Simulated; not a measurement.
The cost of calculations on C2H3ClSi

C2H3ClSi has 7 atoms, and is taken here as neutral and with spin multiplicity 1. A run at the CCSD(T)/def2-TZVPP level (188 basis functions) finished in 14 s, on 2 threads of an AMD EPYC 9R45 (Zen 5).

Neighbour distances: C–Cl 1.81 Å, Si–C 1.71 Å, C–C 1.48 Å, C–H 1.09 to 1.10 Å. Single points, computed with an electronic-structure code. Settings: def2-TZVPP (188 functions). Each one ran with 2 threads of an AMD EPYC 9R45 (Zen 5).

Method     Energy (hartree)  Correlation energy (hartree)  HOMO–LUMO gap (eV)  Wall time  Notes
PBE-D4     −827.23990        –                             –                   0.75 s
r²SCAN-D4  −827.56437        –                             –                   1.5 s
B3LYP-D4   −827.72185        –                             –                   1.1 s
PBE0-D4    −827.30706        –                             3.79                1.1 s
ωB97M-V    −827.59742        –                             –                   3.1 s
CCSD(T)    −826.56433        −0.69038                      –                   14 s       12 frozen orbitals

On like hardware and at like settings, ωB97M-V took about 2.1 times as long as r²SCAN-D4, and CCSD(T) about 9.3 times.

The CCSD(T) run was launched with:
    dft run in.yaml --threads 2 --pin off --events-out ev --progress --plain --max-ram 4352MiB

Times are wall-clock times, each measured once on a host shared with other jobs, which makes it rough. The program was a development build of December 2026, and later builds may differ in speed. Unless noted, its times include a search for a lower state from other starts. The results hold for the settings shown, and need not be converged.
